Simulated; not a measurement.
# The cost of calculations on C7H5Cl3O2RuSn

C7H5Cl3O2RuSn has 19 atoms, and is taken here with a charge of +1 and with spin multiplicity 2. A run at the PBE0-D4/def2-SVP level (262 basis functions) finished in 38 s, on 4 threads of an Arm Neoverse V1. Every run below took under a minute.

Neighbour distances include: Ru–Sn 2.60 Å, Sn–Cl 2.37 to 2.39 Å, Ru–C 1.87 to 2.28 Å, C–O 1.16 Å. Single points, run with an electronic-structure code. Settings: def2-SVP (262 functions); unrestricted; no search from other starts; core potential. Each one ran with 4 threads of an Arm Neoverse V1.

| Method | Energy (hartree) | Wall time | Notes |
| --- | --- | --- | --- |
| PBE-D4 | −2108.24414 | 21 s | started from an earlier run |
| r²SCAN-D4 | −2109.04819 | 52 s | started from an earlier run |
| PBE0-D4 | −2108.29907 | 38 s |  |

No ratio to PBE-D4 is drawn for r²SCAN-D4 or PBE0-D4, because of different settings or a start from an earlier run.

The PBE0-D4 run was launched with `dft run in.yaml --threads 4 --pin off --events-out ev --progress --plain --max-ram 6963MiB`.

Times are wall-clock times, each measured once on a host shared with other jobs, which makes it rough. The program was a development build of December 2026, and later builds may differ in speed. Results belong to these settings; their convergence is not shown here.
